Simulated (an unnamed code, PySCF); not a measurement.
# Timings for C3H12GeN2: r²SCAN and more

C3H12GeN2 (SMILES C[N]([GeH3])CCN) has 18 atoms, and is taken here as neutral and with spin multiplicity 1.

Neighbour distances include: Ge–N 1.82 Å, C–N 1.45 Å, C–C 1.54 Å, Ge–H 1.50 to 1.51 Å. Single points, computed with the unnamed code. Each one ran with 4 threads of an Arm Neoverse V1.

| Method | Basis | Energy (hartree) | Wall time | Notes |
| --- | --- | --- | --- | --- |
| r²SCAN-D4 | def2-SVP (162 functions) | −2307.44671 | 2.3 s | no search from other starts |
| HF | STO-3G (55 functions) | −2278.45173 | 0.26 s |  |

No ratio is drawn from the two times, since the runs differ in settings.

Another geometry was used too. Neighbour distances include: Ge–N 1.85 Å, C–N 1.44 to 1.45 Å, C–C 1.53 Å, Ge–H 1.54 to 1.55 Å. NMR calculation, run with PySCF 2.14.0 (with in-house routines). Settings: pcSseg-1 (186 functions); density fitting; ωB97X-D. Result: mean C shielding 138.2 ppm, mean H shielding 28.70 ppm, HOMO–LUMO gap 10.47 eV.

The r²SCAN-D4/def2-SVP run was launched with `dft run input.yaml --threads 4 --pin off --max-ram 7830MiB --events-out events.jsonl --progress --plain --runs-dir runs`.

Each time is the wall time of a single run on a host shared with other jobs, which makes it rough. The times of the unnamed code are those of a development build of December 2026. Unless noted, its times include a search for a lower state from other starts. Results belong to these settings; their convergence is not shown here.
